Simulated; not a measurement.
Timings for Mg3H2S2O10: PBE and r²SCAN

The system is a crystal of composition Mg3H2S2O10. A run at the r²SCAN level (17 atoms, 4×4×4 k mesh) took 60 s, on 1 thread of an Arm Neoverse V1. Every run below took under five minutes.

Cell: 17 atoms, space group C2/m, edges of 7.496, 7.496 and 5.163 Å, angles of 109.9°, 109.9° and 43.6°, 10.95 Å³ per atom. Single points with forces, stress, populations and field gradients, computed with an electronic-structure code. Settings: a 4×4×4 k mesh; no spin polarisation. Hardware for each run: 1 thread of an Arm Neoverse V1.

Method  Basis        Gap (eV)  Pressure (GPa)  Largest force (eV/Å)  Wall time  Notes
PBE     PAW, 420 eV  5.63      1.4             0.326                 32 s       also fields on a grid
r²SCAN  PAW, 500 eV  6.32      −4.0            0.490                 60 s

No ratio is drawn from the two times, since the runs differ in settings.

The r²SCAN run was launched with:
    dft run input.yaml --threads 1 --pin off --max-ram 2560MiB --backend cpu --events-out ev --progress --plain --runs-dir out

Times are wall-clock times, each measured once on a host shared with other jobs, which makes it rough. The program was a development build of December 2026, and later builds may differ in speed. Gaps are read on the k mesh, which can miss the band edges. The results hold for the settings shown, and need not be converged.
